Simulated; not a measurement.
# ZrPb2O5 at 2 levels of theory: results, times and hardware

The system is a crystal of composition ZrPb2O5. A run at the r²SCAN level (16 atoms, 8×2×6 k mesh) needed 2.5 min, on 1 thread of an Intel Xeon at 2.7 GHz.

Cell: 16 atoms, space group Pmmn, edges of 3.399, 12.972 and 6.295 Å, angles of 90°, 17.35 Å³ per atom. Single points, run with an electronic-structure code. Settings: an 8×2×6 k mesh; no spin polarisation. Each one ran with 1 thread of an Intel Xeon at 2.7 GHz.
- PBE (plane waves to 420 eV with PAW; started from an earlier run; also analysis of states): 92 s; gap 2.36 eV
- r²SCAN (plane waves to 500 eV with PAW; also forces and stress): 2.5 min; gap 2.72 eV, pressure −3.1 GPa, largest force 0.369 eV/Å

No ratio is drawn from the two times, since the runs differ in settings.

The r²SCAN run was launched with `dft run input.yaml --threads 1 --pin off --max-ram 2560MiB --backend cpu --events-out ev --progress --plain --runs-dir out`.

Each time is the wall time of a single run on a host shared with other jobs, which makes it rough. The times of the program are those of a development build of December 2026. Gaps are read on the k mesh, which can miss the band edges. Results belong to these settings; their convergence is not shown here.
